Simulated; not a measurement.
# The cost of calculations on CdZn3Se4

The system is a crystal of composition CdZn3Se4. A relaxation of cell and atoms at the r²SCAN+rVV10 level (8 atoms, 6×6×6 k mesh) needed 3.4 min, on 4 threads of an Arm Neoverse N1. Every run below took under five minutes.

Starting cell: 8 atoms, space group R3m, edges of 13.542 Å, angles of 17.2°, 23.71 Å³ per atom. Relaxation of cell and atoms, computed with an electronic-structure code. Settings: plane waves to 500 eV with PAW; a 6×6×6 k mesh; no spin polarisation. r²SCAN+rVV10 took 3.4 min on 4 threads of an Arm Neoverse N1. Result: relaxed volume 23.83 Å³/atom, gap 1.36 eV.

Starting cell: 8 atoms, space group R3m, edges of 13.639 Å, angles of 17.6°, 25.27 Å³ per atom. Relaxation of cell and atoms, run with an electronic-structure code. Settings: plane waves to 420 eV with PAW; a 6×6×6 k mesh; no spin polarisation. PBE took 2.5 min on 1 thread of an Intel Xeon 6975P-C (Granite Rapids). Result: relaxed volume 25.02 Å³/atom, gap 0.75 eV.

The r²SCAN+rVV10 run was launched with `dft run input.yaml --threads 4 --pin off --max-ram 4608MiB --backend cpu --events-out ev --progress --plain --runs-dir out`.

Times are wall-clock times, each measured once on a host shared with other jobs, which makes it rough. The times of the program are those of a development build of December 2026. Gaps are read on the k mesh, which can miss the band edges. The results hold for the settings shown, and need not be converged.
